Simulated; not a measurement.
How long does CCSD(T) take for CH9BOSi3?

CH9BOSi3 (SMILES [SiH3][SiH]1C=[O+][BH2-][SiH2]1) has 15 atoms, and is taken here as neutral and with spin multiplicity 1. A run at the CCSD(T)/def2-SVP level (141 basis functions) needed 62 s, on 2 threads of an Intel Xeon at 2.5 GHz (Skylake/Cascade Lake).

Neighbour distances include: Si–Si 2.35 to 2.36 Å, Si–C 1.92 Å, B–Si 2.06 Å, C–O 1.25 Å. Single points, run with an electronic-structure code. Each one ran with 2 threads of an Intel Xeon at 2.5 GHz (Skylake/Cascade Lake).

Method   Basis                       Energy (hartree)  Correlation energy (hartree)  Wall time  Notes
MP2      def2-TZVPP (345 functions)  −1010.36419       −0.87868                      51 s       18 frozen orbitals
CCSD(T)  def2-SVP (141 functions)    −1009.83597       −0.81862                      62 s       18 frozen orbitals

No ratio is drawn from the two times, since the runs differ in settings.

Another geometry was used too. Neighbour distances include: Si–Si 2.33 to 2.37 Å, Si–C 1.88 Å, B–Si 2.02 Å, C–O 1.26 Å. Single point, run with an electronic-structure code. Settings: def2-SVP (141 functions); no search from other starts. r²SCAN-D4 took 8.4 s on 2 threads of an Intel Xeon at 2.5 GHz (Skylake/Cascade Lake). Result: energy −1011.49020 hartree, HOMO–LUMO gap 2.50 eV.

The CCSD(T)/def2-SVP run was launched with:
    dft run input.yaml --threads 2 --pin off --max-ram 5220MiB --events-out events.jsonl --progress --plain --runs-dir runs

Each time is the wall time of a single run on a shared host, where other jobs can slow it. The program was a development build of December 2026, and later builds may differ in speed. Unless noted, its times include a search for a lower state from other starts. The results hold for the settings shown, and need not be converged.
